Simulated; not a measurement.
The cost of calculations on Pu

The system is a periodic cell of composition Pu. A run at the HSE06 level (1 atom, 1×1×1 k mesh) finished in 21 s, on 4 threads of an Arm Neoverse V2. Every run below took under a minute.

Cell: 1 atom, edges of 14.000, 14.400 and 14.800 Å, angles of 90°. Single points, run with an electronic-structure code. Settings: plane waves to 420 eV with PAW (another set); a 1×1×1 k mesh; spin-polarised; symmetry off. Each one ran with 4 threads of an Arm Neoverse V2.

Method  Gap (eV)  Net moment (μB)  Wall time  Notes
PBE     0.15      6.00             31 s       also fields on a grid
HSE06   2.52      6.00             21 s
PBE0    3.26      6.00             21 s

No ratio to PBE is drawn for HSE06 or PBE0, since the runs differ in settings. The gap is 2.37 eV wider with HSE06 than with PBE.

The HSE06 run was launched with:
    dft run input.yaml --threads 4 --pin off --max-ram 10240MiB --backend cpu --events-out ev --progress --plain --runs-dir out

Each time is the wall time of a single run on a shared host, where other jobs can slow it. The program was a development build of December 2026, and later builds may differ in speed. With spin, its times can include a search for a lower state. Gaps lie between the cell's highest filled and lowest empty level on the k mesh. Results belong to these settings; their convergence is not shown here.
